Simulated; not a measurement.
# Timings for CH6BFOSi: LDA, CCSD(T) and more

CH6BFOSi (SMILES OCB[SiH2]F) has 11 atoms, and is taken here as neutral and with spin multiplicity 1. A run at the CCSD(T)/def2-TZVPP level (250 basis functions) finished in 2.0 min, on 4 threads of an Arm Neoverse V2. Every run below took under five minutes.

Neighbour distances include: Si–F 1.61 Å, B–Si 2.00 Å, C–O 1.36 Å, B–C 1.49 Å. Single points, run with an electronic-structure code. Each one ran with 4 threads of an Arm Neoverse V2.

| Method | Basis | Energy (hartree) | Correlation energy (hartree) | HOMO–LUMO gap (eV) | Dipole (D) | Wall time | Notes |
| --- | --- | --- | --- | --- | --- | --- | --- |
| LDA | def2-TZVPP (250 functions) | −528.24511 | – | 4.90 | – | 1.1 s |  |
| revPBE-D4 | def2-TZVPP (250 functions) | −531.13662 | – | 5.06 | – | 1.6 s |  |
| B97M-V | def2-TZVPP (250 functions) | −531.13428 | – | 5.61 | – | 6.5 s |  |
| r²SCAN-D4 | def2-TZVPP (250 functions) | −531.10995 | – | 5.56 | 2.08 | 3.6 s | also forces |
| BHLYP-D4 | def2-TZVPP (250 functions) | −531.15165 | – | 9.58 | – | 2.2 s |  |
| HSE06-D4 | def2-TZVPP (250 functions) | −530.85802 | – | 6.49 | – | 2.4 s |  |
| PBE0-D4 | def2-TZVPP (250 functions) | −530.87694 | – | 7.28 | – | 2.1 s |  |
| B2PLYP | def2-TZVPP (250 functions) | −530.96657 | – | – | – | 4.0 s | 9 frozen orbitals |
| MP2 | def2-QZVPP (478 functions) | −530.39052 | −0.96144 | – | – | 17 s | 9 frozen orbitals |
| RPA@PBE | def2-TZVPP (250 functions) | −530.80395 | −1.45965 | – | – | 4.1 s | 9 frozen orbitals |
| CCSD(T) | def2-TZVPP (250 functions) | −530.37198 | −0.96362 | – | – | 2.0 min | 9 frozen orbitals |
| CCSDT | 6-31G (61 functions) | −529.60679 | −0.49098 | – | – | 42 s | 9 frozen orbitals |

On like hardware and at like settings, B2PLYP/def2-TZVPP took about 3.8 times as long as LDA/def2-TZVPP, RPA@PBE/def2-TZVPP about 3.9 times and CCSD(T)/def2-TZVPP about 110 times. No ratio to LDA/def2-TZVPP is drawn for r²SCAN-D4/def2-TZVPP, MP2/def2-QZVPP or CCSDT/6-31G, since the runs differ in settings.

The CCSD(T)/def2-TZVPP run was launched with `dft run in.yaml --threads 4 --pin off --events-out ev --progress --plain --max-ram 10444MiB`.

Times are wall-clock times, each measured once on a host shared with other jobs, which makes it rough. The times of the program are those of a development build of December 2026. Unless noted, its times include a search for a lower state from other starts. Results belong to these settings; their convergence is not shown here.
